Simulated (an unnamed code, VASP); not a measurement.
# How long does G₀W₀@HSE06 take for HfO2?

The system is a crystal of composition HfO2. A run at the G₀W₀@HSE06 level (6 atoms, 4×4×4 k mesh) took 40 s in the unnamed code, on one NVIDIA H100 GPU and 2 threads of an AMD EPYC 7R13 (Zen 3).

Cell: 6 atoms, space group P4_2/mnm, edges of 4.814, 4.814 and 3.205 Å, angles of 90°, 12.38 Å³ per atom. Single points, computed with the unnamed code. Settings: no spin polarisation.

| Method | Basis | k mesh | Gap (eV) | Pressure (GPa) | Largest force (eV/Å) | Wall time | Hardware | Notes |
| --- | --- | --- | --- | --- | --- | --- | --- | --- |
| PBE | PAW, 420 eV | 4×4×6 | 4.04 | 8.5 | 0.080 | 9.6 s | 1 thread, Intel Xeon at 2.5 GHz (Skylake/Cascade Lake) | also forces and stress |
| r²SCAN | PAW, 500 eV | 4×4×6 | 4.59 | 3.6 | 0.041 | 6.4 s | 2 threads, Arm Neoverse V1 | also forces and stress |
| HSE06 | PAW, 420 eV | 4×4×6 | 5.69 | 3.9 | 0.021 | 48 s | 1 × NVIDIA H100 + 2 threads, AMD EPYC 7R13 (Zen 3) | also forces, stress, bands on a path and fields on a grid |
| PBE0 | PAW, 420 eV | 4×4×6 | 6.46 | 3.9 | 0.017 | 48 s | 1 × NVIDIA H100 + 2 threads, AMD EPYC 7R13 (Zen 3) | also forces, stress and bands on a path |
| G₀W₀@HSE06 | PAW, 420 eV | 4×4×4 | 6.27 | – | – | 40 s | 1 × NVIDIA H100 + 2 threads, AMD EPYC 7R13 (Zen 3) | 168 empty bands; screening to 100 eV; contour deformation |
| G₀W₀@PBEsol | PAW, 420 eV | 4×4×4 | 5.72 | – | – | 23 s | 1 × NVIDIA H100 + 2 threads, AMD EPYC 7R13 (Zen 3) | 373 empty bands; screening to 170 eV; contour deformation |

No ratio to PBE is drawn for the higher levels, since the runs differ in hardware and settings. The gap is 1.65 eV wider with HSE06 than with PBE. The 6.27 eV of G₀W₀@HSE06 is a quasiparticle gap; its starting point has 5.69 eV.

The cell is the same as above. Single points, computed with VASP 6.6.1. Settings: no spin polarisation.

| Method | Basis | k mesh | Gap (eV) | Pressure (GPa) | Largest force (eV/Å) | Notes |
| --- | --- | --- | --- | --- | --- | --- |
| PBEsol | PAW (Hf_pv, O), 520 eV | 4×4×6 | 3.87 | −0.9 | 0.031 | also forces and stress |
| r²SCAN | PAW (Hf_pv, O), 520 eV | 4×4×6 | 4.53 | 0.3 | 0.011 | also forces and stress |
| HSE06 | PAW (Hf_pv, O), 520 eV | 4×4×6 | 5.58 | −0.2 | 0.075 | PRECFOCK = Fast; also forces, stress and fields on a grid |
| G₀W₀@PBEsol | PAW (Hf_sv_GW, O_GW), 500 eV | 4×4×4 | 5.55 | – | – | 192 bands; screening to 100 eV; PRECFOCK = Fast |

The gap is 1.71 eV wider with HSE06 than with PBEsol. The 5.55 eV of G₀W₀@PBEsol is a quasiparticle gap; its starting point has 3.90 eV.

The starting cell is the same as above. Relaxations of cell and atoms, run with the unnamed code. Settings: a 6×6×8 k mesh; no spin polarisation. Each run used 1 thread of an Intel Xeon at 2.3 GHz.

| Method | Basis | Relaxed volume (Å³/atom) | Gap (eV) | Wall time |
| --- | --- | --- | --- | --- |
| PBE | PAW, 420 eV | 12.85 | 3.90 | 50 s |
| r²SCAN | PAW, 500 eV | 12.56 | 4.53 | 47 s |

No cost ratio is given, since the runs differ in settings.

The r²SCAN (unnamed code, relaxation) run was launched with `dft run input.yaml --threads 1 --pin off --max-ram 3584MiB --backend cpu --events-out ev --progress --plain --runs-dir out`.

Each time is the wall time of a single run on a shared host, where other jobs can slow it. Other jobs may have used the GPU too. The unnamed code was a development build of December 2026, and later builds may differ in speed. Gaps are read on the k mesh, which can miss the band edges. Results belong to these settings; their convergence is not shown here.
